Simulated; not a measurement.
# What r²SCAN and CCSD(T) cost for CH10SSi3

CH10SSi3 (SMILES C[SiH2][SiH]([SiH3])S) has 15 atoms, and is taken here as neutral and with spin multiplicity 1. A run at the CCSD(T)/def2-SVP level (136 basis functions) finished in 16 s, on 2 threads of an Intel Xeon Platinum 8259CL (Cascade Lake). Every run below took under a minute.

Neighbour distances include: Si–S 2.19 Å, Si–Si 2.36 Å, Si–C 1.89 Å, S–H 1.35 Å. Single points, run with an electronic-structure code. Each run used 2 threads of an Intel Xeon Platinum 8259CL (Cascade Lake).

| Method | Basis | Energy (hartree) | Correlation energy (hartree) | Wall time | Notes |
| --- | --- | --- | --- | --- | --- |
| MP2 | def2-TZVPP (339 functions) | −1308.84968 | −0.73597 | 15 s | 21 frozen orbitals |
| CCSD(T) | def2-SVP (136 functions) | −1308.31260 | −0.69012 | 16 s | 21 frozen orbitals |

No ratio is drawn from the two times, since the runs differ in settings.

Another geometry was used too. Neighbour distances include: Si–S 2.19 Å, Si–Si 2.33 to 2.34 Å, Si–C 1.90 Å, S–H 1.32 Å. Single point, computed with an electronic-structure code. Settings: def2-SVP (136 functions); no search from other starts. r²SCAN-D4 took 3.0 s on 2 threads of an Intel Xeon Platinum 8259CL (Cascade Lake). Result: energy −1310.25894 hartree, HOMO–LUMO gap 4.85 eV.

The CCSD(T)/def2-SVP run was launched with `dft run input.yaml --threads 2 --pin off --max-ram 5220MiB --events-out events.jsonl --progress --plain --runs-dir runs`.

Times are wall-clock times, each measured once on a shared host, where other jobs can slow it. The times of the program are those of a development build of December 2026. Unless noted, its times include a search for a lower state from other starts. Results belong to these settings; their convergence is not shown here.
